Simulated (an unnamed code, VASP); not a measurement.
# What PBE and HSE06 cost for C65

The system is a supercell of composition C65 with a charge of −2 per cell. A run at the HSE06 level (65 atoms, 1×1×1 k mesh) took 7.5 min in VASP, with 1 MPI rank on an Intel Xeon.

Cell: 65 atoms, edges of 7.108 Å, angles of 90°, 5.52 Å³ per atom. Single points with forces and populations, computed with the unnamed code. Settings: no spin polarisation. Hardware for each run: one NVIDIA H100 GPU and 2 threads of an AMD EPYC 7R13 (Zen 3).

| Method | Basis | k mesh | Gap (eV) | Largest force (eV/Å) | Notes |
| --- | --- | --- | --- | --- | --- |
| PBE | PAW, 420 eV | 1×1×1 shifted | 1.20 | 0.109 | symmetry off; also analysis of states |
| PBEsol | PAW, 420 eV | 2×2×2 shifted | 1.15 | 0.264 |  |
| r²SCAN | PAW, 500 eV | 1×1×1 shifted | 1.36 | 0.591 | symmetry off; also analysis of states |

No ratio to PBE is drawn for r²SCAN, since the runs differ in settings.

The cell is the same as above. Single points with forces and stress, computed with VASP 6.6.1. Settings: plane waves to 520 eV with PAW (C); a 1×1×1 k mesh; no spin polarisation.

| Method | Largest force (eV/Å) | Wall time | Hardware | Notes |
| --- | --- | --- | --- | --- |
| PBEsol | 0.465 | 1.7 min | 1 MPI rank, AMD EPYC (Zen 5) |  |
| HSE06 | 0.780 | 7.5 min | 1 MPI rank, Intel Xeon | PRECFOCK = Fast; also fields on a grid |

No cost ratio is given, since the runs differ in hardware and settings. The time of HSE06 includes a first step with PBE, which took 93 s.

Each step of the HSE06 run was launched with `mpirun -np 1 vasp_gam > vasp.out`.

Times are wall-clock times, each measured once on a host shared with other jobs, which makes it rough. Gaps lie between the cell's highest filled and lowest empty level on the k mesh. The 1×1×1 mesh is coarse, and a denser one would cost more. Results belong to these settings; their convergence is not shown here.
